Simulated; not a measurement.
# What PBE0 and B3LYP cost for AlSiH4S

AlSiH4S has 7 atoms, and is taken here as neutral and with spin multiplicity 2. A geometry optimisation at the B3LYP/6-31G* level (65 basis functions) took 32 s, on 2 threads of an Arm Neoverse V2. Every run below took under a minute.

Neighbour distances at the start: Si–S 2.16 Å, Al–S 2.20 Å, Si–H 1.45 to 1.46 Å, Al–H 1.58 Å. Geometry optimisations, computed with an electronic-structure code. Settings: unrestricted.

| Method | Basis | Energy (hartree) | Dipole (D) | Wall time | Hardware |
| --- | --- | --- | --- | --- | --- |
| B3LYP | 6-31G* (65 functions) | −932.53600 | 1.29 | 32 s | 2 threads, Arm Neoverse V2 |
| PBE0 | STO-3G (31 functions) | −921.43715 | 2.08 | 46 s | 1 thread, Arm Neoverse N1 |

No cost ratio is given, since the runs differ in hardware and settings.

The B3LYP/6-31G* run was launched with `dft run input.yaml --threads 2 --pin off --max-ram 3072MiB --backend cpu --events-out ev --progress --plain --runs-dir out`.

Times are wall-clock times, each measured once on a shared host, where other jobs can slow it. The program was a development build of December 2026, and later builds may differ in speed. Unless noted, its times include a search for a lower state from other starts. Results belong to these settings; their convergence is not shown here.
